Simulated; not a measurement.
# C6H4S2: results and run times by method

C6H4S2 (SMILES C#Cc1sccc1S) has 12 atoms, and is taken here as neutral and with spin multiplicity 3, which need not be its ground state. A run at the PBE0/def2-SVPD level (206 basis functions) took 17 s, on 2 threads of an Arm Neoverse V2.

Neighbour distances: C–S 1.72 to 1.77 Å, C–C 1.22 to 1.43 Å, S–H 1.35 Å, C–H 1.07 to 1.09 Å. Single point, run with an electronic-structure code. Settings: def2-SVPD (206 functions); unrestricted. PBE0 took 17 s on 2 threads of an Arm Neoverse V2. Result: energy −1026.29026 hartree.

Another geometry was used too. Neighbour distances: C–S 1.72 to 1.76 Å, C–C 1.20 to 1.41 Å, S–H 1.33 Å, C–H 1.05 to 1.08 Å. Single point, computed with an electronic-structure code. Settings: def2-SVP (140 functions); unrestricted; no search from other starts. r²SCAN-D4 took 8.1 s on 2 threads of an Arm Neoverse V2. Result: energy −1026.63771 hartree.

The PBE0/def2-SVPD run was launched with `dft run input.yaml --threads 2 --pin off --max-ram 5220MiB --events-out events.jsonl --progress --plain --runs-dir runs`.

Times are wall-clock times, each measured once on a shared host, where other jobs can slow it. The times of the program are those of a development build of December 2026. Unless noted, its times include a search for a lower state from other starts. Results belong to these settings; their convergence is not shown here.
